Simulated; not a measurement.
BSiHO: results and run times by method

BSiHO has 4 atoms, and is taken here as neutral and with spin multiplicity 3, which need not be its ground state. A run at the CCSDT(Q)/cc-pVDZ level (51 basis functions) took 1.7 min, on 1 thread of an Arm Neoverse V1.

Neighbour distances: Si–O 1.52 Å, B–Si 1.96 Å, Si–H 1.49 Å. Single points, run with an electronic-structure code. Settings: unrestricted.

Method    Basis                       Energy (hartree)  Correlation energy (hartree)  Dipole (D)  Wall time  Hardware                                            Notes
PBE       cc-pVDZ (51 functions)      −389.72391        –                             –           4.1 s      1 thread, Arm Neoverse V1
revPBE    cc-pVDZ (51 functions)      −389.90718        –                             –           3.6 s      1 thread, Arm Neoverse V1
r²SCAN    cc-pVDZ (51 functions)      −389.91593        –                             3.15        9.0 s      1 thread, Arm Neoverse V1                           also forces
HF        cc-pVDZ (51 functions)      −388.91375        –                             –           1.9 s      1 thread, Arm Neoverse V1
B3LYP     cc-pVDZ (51 functions)      −390.00871        –                             –           2.2 s      1 thread, Arm Neoverse V1
PBE0      cc-pVDZ (51 functions)      −389.74868        –                             3.34        2.6 s      1 thread, Arm Neoverse V1                           also forces
r²SCAN0   cc-pVDZ (51 functions)      −389.89317        –                             –           5.5 s      1 thread, Arm Neoverse V1
B2PLYP    cc-pVDZ (51 functions)      −389.77207        –                             –           5.5 s      1 thread, Arm Neoverse V1                           7 frozen orbitals
RPA@PBE   cc-pVDZ (51 functions)      −389.41587        −0.54853                      –           6.0 s      1 thread, Arm Neoverse V1                           7 frozen orbitals
CCSD      cc-pVDZ (51 functions)      −389.24953        −0.33578                      –           18 s       1 thread, Arm Neoverse V1                           7 frozen orbitals
CCSD(T)   def2-TZVPP (118 functions)  −389.40397        −0.42852                      –           19 s       1 × NVIDIA H100 + 2 threads, AMD EPYC 7R13 (Zen 3)  7 frozen orbitals
CCSDT(Q)  cc-pVDZ (51 functions)      −389.26620        −0.35245                      –           1.7 min    1 thread, Arm Neoverse V1                           7 frozen orbitals

No ratio to PBE/cc-pVDZ is drawn for the higher levels, because of different hardware or settings or searches for a lower state.

Another geometry was used too. Neighbour distances: Si–O 1.53 Å, B–Si 1.96 Å, Si–H 1.48 Å. The geometry need not be a minimum. Single points, run with an electronic-structure code. Settings: cc-pVDZ (51 functions); unrestricted. Hardware for each run: 1 thread of an Arm Neoverse V1.

Method  Energy (hartree)  Correlation energy (hartree)  Wall time  Notes
PBE     −389.72450        –                             2.6 s
MP2     −389.22633        −0.31259                      1.8 s      7 frozen orbitals

No cost ratio is given, because of searches for a lower state.

The CCSDT(Q)/cc-pVDZ run was launched with:
    dft run in.yaml --threads 1 --pin off --events-out ev --progress --plain --max-ram 2393MiB

Times are wall-clock times, each measured once on a shared host, where other jobs can slow it. Other jobs may have used the GPU too. The times of the program are those of a development build of December 2026. Unless noted, its times include a search for a lower state from other starts. The results hold for the settings shown, and need not be converged.
